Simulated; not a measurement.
# What HF and r²SCAN cost for C5H5BN2

C5H5BN2 (SMILES Bc1ccn(C#N)c1) has 13 atoms, and is taken here as neutral and with spin multiplicity 1. A run at the r²SCAN-D4/def2-SVP level (137 basis functions) needed 2.4 s, on 2 threads of an Intel Xeon 6975P-C (Granite Rapids). Every run below took under ten seconds.

Neighbour distances include: C–N 1.15 to 1.38 Å, C–C 1.35 to 1.44 Å, B–C 1.53 Å, C–H 1.07 Å. Single points, computed with an electronic-structure code. Each one ran with 2 threads of an Intel Xeon 6975P-C (Granite Rapids).

| Method | Basis | Energy (hartree) | HOMO–LUMO gap (eV) | Wall time | Notes |
| --- | --- | --- | --- | --- | --- |
| r²SCAN-D4 | def2-SVP (137 functions) | −327.39644 | 3.94 | 2.4 s | no search from other starts |
| HF | STO-3G (45 functions) | −321.71716 | – | 0.28 s |  |

No cost ratio is given, since the runs differ in settings.

The r²SCAN-D4/def2-SVP run was launched with `dft run input.yaml --threads 2 --pin off --max-ram 5220MiB --events-out events.jsonl --progress --plain --runs-dir runs`.

Times are wall-clock times, each measured once on a host shared with other jobs, which makes it rough. The program was a development build of December 2026, and later builds may differ in speed. Unless noted, its times include a search for a lower state from other starts. Results belong to these settings; their convergence is not shown here.
